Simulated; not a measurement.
# Timings for Si2N3H7: r²SCAN and PBE0

Si2N3H7 has 12 atoms, and is taken here as neutral and with spin multiplicity 3, which need not be its ground state. A run at the PBE0/def2-TZVPD level (260 basis functions) finished in 2.3 min, on 2 threads of an Intel Xeon at 2.5 GHz (Skylake/Cascade Lake). Every run below took under five minutes.

Neighbour distances: Si–Si 2.56 Å, Si–N 1.72 to 1.76 Å, Si–H 1.49 to 1.50 Å, N–H 1.01 Å. Single point, computed with an electronic-structure code. Settings: def2-TZVPD (260 functions); unrestricted. PBE0 took 2.3 min on 2 threads of an Intel Xeon at 2.5 GHz (Skylake/Cascade Lake). Result: energy −747.04185 hartree.

Another geometry was used too. Neighbour distances: Si–Si 2.60 Å, Si–N 1.72 to 1.75 Å, Si–H 1.46 Å, N–H 1.00 to 1.01 Å. Single point, computed with an electronic-structure code. Settings: def2-SVP (113 functions); unrestricted; no search from other starts. r²SCAN-D4 took 13 s on 2 threads of an Intel Xeon at 2.5 GHz (Skylake/Cascade Lake). Result: energy −746.91986 hartree.

The PBE0/def2-TZVPD run was launched with `dft run input.yaml --threads 2 --pin off --max-ram 4350MiB --events-out events.jsonl --progress --plain --runs-dir runs`.

Times are wall-clock times, each measured once on a host shared with other jobs, which makes it rough. The times of the program are those of a development build of December 2026. Unless noted, its times include a search for a lower state from other starts. Results belong to these settings; their convergence is not shown here.
